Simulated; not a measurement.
C4H5Li at 2 levels of theory: results, times and hardware

C4H5Li (SMILES [Li-]1[CH+][C]12CC2) has 10 atoms, and is taken here as neutral and with spin multiplicity 1. A run at the r²SCAN-D4/def2-SVP level (90 basis functions) needed 1.9 s, on 2 threads of an Arm Neoverse V1.

Neighbour distances: C–C 1.32 to 1.53 Å, Li–C 1.88 to 2.39 Å, C–H 1.08 to 1.09 Å. Single points, run with an electronic-structure code. Each run used 2 threads of an Arm Neoverse V1.

Method     Basis                    Energy (hartree)  Wall time  Notes
r²SCAN-D4  def2-SVP (90 functions)  −162.63336        1.9 s      no search from other starts
HF         STO-3G (30 functions)    −159.73608        0.14 s

No cost ratio is given, since the runs differ in settings.

The r²SCAN-D4/def2-SVP run was launched with:
    dft run input.yaml --threads 2 --pin off --max-ram 4350MiB --events-out events.jsonl --progress --plain --runs-dir runs

Each time is the wall time of a single run on a shared host, where other jobs can slow it. The times of the program are those of a development build of December 2026. Unless noted, its times include a search for a lower state from other starts. Results belong to these settings; their convergence is not shown here.
